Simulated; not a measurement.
How long does CCSD(T) take for C2H4O2S?

C2H4O2S (SMILES O=C(O)CS) has 9 atoms, and is taken here as neutral and with spin multiplicity 1. A run at the CCSD(T)/def2-TZVPP level (222 basis functions) needed 2.9 min, on 2 threads of an Arm Neoverse V2.

Neighbour distances include: C–S 1.81 Å, C–O 1.20 to 1.34 Å, C–C 1.50 Å, S–H 1.34 Å. Single points, computed with an electronic-structure code. Each run used 2 threads of an Arm Neoverse V2.

Method     Basis                       Energy (hartree)  Correlation energy (hartree)  HOMO–LUMO gap (eV)  Dipole (D)  Wall time  Notes
LDA        def2-TZVPP (222 functions)  −624.22730        –                             4.16                –           1.6 s
revPBE-D4  def2-TZVPP (222 functions)  −627.26697        –                             4.33                –           2.6 s
B97M-V     def2-TZVPP (222 functions)  −627.23854        –                             5.03                –           13 s
r²SCAN-D4  def2-TZVPP (222 functions)  −627.24113        –                             4.79                2.16        6.5 s      also forces
HSE06-D4   def2-TZVPP (222 functions)  −626.98101        –                             5.90                –           4.1 s
LC-ωPBE    def2-TZVPP (222 functions)  −627.13088        –                             11.89               –           3.3 s
PBE0-D4    def2-TZVPP (222 functions)  −626.99973        –                             6.69                –           3.8 s
PBE-QIDH   def2-TZVPP (222 functions)  −626.87390        –                             –                   –           7.5 s      9 frozen orbitals
MP2        def2-QZVPP (418 functions)  −626.51155        −1.04197                      –                   –           27 s       9 frozen orbitals
RPA@PBE    def2-TZVPP (222 functions)  −626.91407        −1.52764                      –                   –           7.5 s      9 frozen orbitals
CCSD(T)    def2-TZVPP (222 functions)  −626.48673        −1.03866                      –                   –           2.9 min    9 frozen orbitals

At the same numerical settings on the same kind of machine, PBE-QIDH/def2-TZVPP took about 4.7 times as long as LDA/def2-TZVPP, RPA@PBE/def2-TZVPP about 4.7 times and CCSD(T)/def2-TZVPP about 110 times. No ratio to LDA/def2-TZVPP is drawn for r²SCAN-D4/def2-TZVPP or MP2/def2-QZVPP, since the runs differ in settings.

Neighbour distances at the start include: C–S 1.82 Å, C–O 1.22 to 1.35 Å, C–C 1.52 Å, S–H 1.36 Å. Geometry optimisations, computed with an electronic-structure code.

Method     Basis                       Energy (hartree)  Dipole (D)  Wall time  Hardware
PBE-D4     def2-SVP (94 functions)     −626.55914        2.19        4.2 s      4 threads, Intel Xeon 6975P-C (Granite Rapids)
r²SCAN-D4  def2-TZVPP (222 functions)  −627.24138        2.22        44 s       4 threads, Arm Neoverse V2
B3LYP-D4   def2-TZVPP (222 functions)  −627.41509        1.14        1.8 min    4 threads, Arm Neoverse V2

No ratio to PBE-D4/def2-SVP is drawn for r²SCAN-D4/def2-TZVPP or B3LYP-D4/def2-TZVPP, since the runs differ in hardware and settings.

The CCSD(T)/def2-TZVPP run was launched with:
    dft run in.yaml --threads 2 --pin off --events-out ev --progress --plain --max-ram 4352MiB

Times are wall-clock times, each measured once on a shared host, where other jobs can slow it. The program was a development build of December 2026, and later builds may differ in speed. Unless noted, its times include a search for a lower state from other starts. Results belong to these settings; their convergence is not shown here.
